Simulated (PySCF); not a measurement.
# SiNH4 at 4 levels of theory: results, times and hardware

SiNH4 has 6 atoms, and is taken here with a charge of −1 and with spin multiplicity 3, which need not be its ground state. A run at the CCSD(T)/ma-def2-TZVP level (100 basis functions) needed 2.0 min in PySCF, on 1 thread of an Arm Neoverse V1. Every run below took under five minutes.

Neighbour distances: Si–N 1.74 Å, Si–H 1.51 Å, N–H 1.02 Å. Single points, computed with PySCF 2.14.0 (with in-house routines). Settings: ma-def2-TZVP (100 functions); unrestricted. Hardware for each run: 1 thread of an Arm Neoverse V1.

| Method | Energy (hartree) | Correlation energy (hartree) | Wall time | Notes |
| --- | --- | --- | --- | --- |
| HF | −345.68577 | – | 0.76 s | density fitting |
| PBE0-D3(BJ) | −346.44541 | – | 2.6 s | density fitting |
| MP2 | −346.01113 | −0.32537 | 3.0 s | 6 frozen orbitals |
| CCSD(T) | −346.05469 | −0.36893 | 2.0 min | 6 frozen orbitals |

On like hardware and at like settings, CCSD(T) took about 39 times as long as MP2. The highest filled level lies above zero in at least one run, where the extra charge is then held only by the finite basis. MP2 gives 88 % of the correlation energy of CCSD(T).

Each time is the wall time of a single run on a shared host, where other jobs can slow it. The results hold for the settings shown, and need not be converged.
